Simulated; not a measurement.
# How long does CCSD(T) take for C3H3FN2O?

C3H3FN2O (SMILES Oc1c[nH]nc1F) has 10 atoms, and is taken here as neutral and with spin multiplicity 1. A run at the CCSD(T)/def2-SVP level (113 basis functions) finished in 36 s, on 2 threads of an Intel Xeon at 2.5 GHz (Skylake/Cascade Lake).

Neighbour distances include: C–F 1.33 Å, C–O 1.36 Å, N–N 1.34 Å, C–N 1.33 to 1.37 Å. Single points, computed with an electronic-structure code. Each run used 2 threads of an Intel Xeon at 2.5 GHz (Skylake/Cascade Lake).

| Method | Basis | Energy (hartree) | Correlation energy (hartree) | Wall time | Notes |
| --- | --- | --- | --- | --- | --- |
| MP2 | def2-TZVPP (259 functions) | −400.00731 | −1.35776 | 22 s | 7 frozen orbitals |
| CCSD(T) | def2-SVP (113 functions) | −399.31957 | −1.14350 | 36 s | 7 frozen orbitals |

No cost ratio is given, since the runs differ in settings.

Another geometry was used too. Neighbour distances include: C–F 1.33 Å, C–O 1.35 Å, N–N 1.33 Å, C–N 1.32 to 1.35 Å. Single point, computed with an electronic-structure code. Settings: def2-SVP (113 functions); no search from other starts. r²SCAN-D4 took 4.5 s on 2 threads of an Intel Xeon at 2.5 GHz (Skylake/Cascade Lake). Result: energy −400.14839 hartree, HOMO–LUMO gap 5.23 eV.

The CCSD(T)/def2-SVP run was launched with `dft run input.yaml --threads 2 --pin off --max-ram 5220MiB --events-out events.jsonl --progress --plain --runs-dir runs`.

Each time is the wall time of a single run on a host shared with other jobs, which makes it rough. The program was a development build of December 2026, and later builds may differ in speed. Unless noted, its times include a search for a lower state from other starts. Results belong to these settings; their convergence is not shown here.
